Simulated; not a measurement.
# What PBE and PBE-QIDH cost for C15H12N2Se3

C15H12N2Se3 has 32 atoms, and is taken here with a charge of −1 and with spin multiplicity 2. A run at the PBE-QIDH/def2-TZVP level (743 basis functions) needed 22 s, on one NVIDIA H100 GPU and 2 threads of an AMD EPYC 7R13 (Zen 3), building on an earlier run. Every run below took under five minutes.

Neighbour distances: C–Se 1.89 to 1.90 Å, C–N 1.17 to 1.45 Å, C–C 1.39 to 1.43 Å, C–H 1.09 to 1.11 Å. Single points, run with an electronic-structure code. Settings: unrestricted; no search from other starts; density fitting. Hardware for each run: one NVIDIA H100 GPU and 2 threads of an AMD EPYC 7R13 (Zen 3).

| Method | Basis | Energy (hartree) | Wall time | Notes |
| --- | --- | --- | --- | --- |
| PBE-D4 | def2-TZVP (743 functions) | −7891.34788 | 14 s | started from an earlier run |
| PBE0-D4 | def2-TZVP (743 functions) | −7891.60190 | 18 s |  |
| ωB97M-V | aug-cc-pVDZ (607 functions) | −7892.31415 | 42 s |  |
| PBE-QIDH | def2-TZVP (743 functions) | −7890.47334 | 22 s | 44 frozen orbitals; started from an earlier run |

No ratio to PBE-D4/def2-TZVP is drawn for PBE0-D4/def2-TZVP, ωB97M-V/aug-cc-pVDZ or PBE-QIDH/def2-TZVP, because of different settings or a start from an earlier run. The highest filled level lies above zero in at least one run, where the extra charge is then held only by the finite basis. ⟨S²⟩ of the unrestricted determinant reaches 1.06, against 0.75 for a pure spin state. A busy host probably lengthened the runs of PBE-D4/def2-TZVP, PBE0-D4/def2-TZVP and PBE-QIDH/def2-TZVP.

The starting geometry is the same as above. Geometry optimisation, computed with an electronic-structure code. Settings: def2-SVP (394 functions); unrestricted; no search from other starts. r²SCAN-D4 took 2.6 min on one NVIDIA H100 GPU and 2 threads of an AMD EPYC 7R13 (Zen 3). Result: energy −7891.21377 hartree.

The highest filled level lies above zero in at least one run, where the extra charge is then held only by the finite basis.

The PBE-QIDH/def2-TZVP run was launched with `dft run in.yaml --threads 2 --pin off --events-out ev --progress --plain --max-ram 32768MiB --backend cuda --devices 0, --max-vram 18GiB`.

Each time is the wall time of a single run on a host shared with other jobs, which makes it rough. Other jobs may have used the GPU too. The times of the program are those of a development build of December 2026. The results hold for the settings shown, and need not be converged.
